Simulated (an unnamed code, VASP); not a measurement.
# RhAg3S3: results and run times by method

The system is a crystal of composition RhAg3S3. A relaxation of cell and atoms at the r²SCAN+rVV10 level (7 atoms, 6×6×6 k mesh) needed 3.0 min in the unnamed code, on 4 threads of an Arm Neoverse V1.

Starting cell: 7 atoms, space group R3m, edges of 4.993 Å, angles of 96.7°, 17.38 Å³ per atom. Relaxation of cell and atoms, run with the unnamed code. Settings: plane waves to 500 eV with PAW; a 6×6×6 k mesh; no spin polarisation. r²SCAN+rVV10 took 3.0 min on 4 threads of an Arm Neoverse V1. Result: relaxed volume 18.05 Å³/atom, no gap.

The cell is the same as at the start above. Single point with forces and stress, computed with VASP 6.6.1. Settings: plane waves to 500 eV with PAW (Ag, Rh_pv, S); a 4×4×4 k mesh; no spin polarisation; PBEsol, with 1 MPI rank on an Intel Xeon. Result: no gap, pressure −0.1 GPa, largest force 0.008 eV/Å.

The r²SCAN+rVV10 run was launched with `dft run input.yaml --threads 4 --pin off --max-ram 4608MiB --backend cpu --events-out ev --progress --plain --runs-dir out`.

Times are wall-clock times, each measured once on a shared host, where other jobs can slow it. The times of the unnamed code are those of a development build of December 2026. Results belong to these settings; their convergence is not shown here.
